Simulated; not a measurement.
# What r²SCAN and CCSD(T) cost for CH4F2GaN

CH4F2GaN has 9 atoms, and is taken here as neutral and with spin multiplicity 1. A run at the CCSD(T)/def2-SVP level (108 basis functions) took 12 s, on 2 threads of an Arm Neoverse V2. Every run below took under a minute.

Neighbour distances include: Ga–F 1.77 to 1.79 Å, Ga–N 2.08 Å, C–N 1.27 Å, Ga–H 1.55 Å. Single points, computed with an electronic-structure code. Hardware for each run: 2 threads of an Arm Neoverse V2.

| Method | Basis | Energy (hartree) | Correlation energy (hartree) | Wall time | Notes |
| --- | --- | --- | --- | --- | --- |
| MP2 | def2-TZVPP (228 functions) | −2218.10359 | −1.10274 | 4.8 s | 13 frozen orbitals |
| CCSD(T) | def2-SVP (108 functions) | −2217.31973 | −0.93047 | 12 s | 13 frozen orbitals |

No cost ratio is given, since the runs differ in settings.

Another geometry was used too. Neighbour distances include: Ga–F 1.75 Å, Ga–N 2.12 Å, C–N 1.26 Å, Ga–H 1.50 Å. Single point, computed with an electronic-structure code. Settings: def2-SVP (108 functions); no search from other starts. r²SCAN-D4 took 1.7 s on 2 threads of an Arm Neoverse V2. Result: energy −2219.26669 hartree, HOMO–LUMO gap 4.33 eV.

The CCSD(T)/def2-SVP run was launched with `dft run input.yaml --threads 2 --pin off --max-ram 5220MiB --events-out events.jsonl --progress --plain --runs-dir runs`.

Times are wall-clock times, each measured once on a shared host, where other jobs can slow it. The program was a development build of December 2026, and later builds may differ in speed. Unless noted, its times include a search for a lower state from other starts. The results hold for the settings shown, and need not be converged.
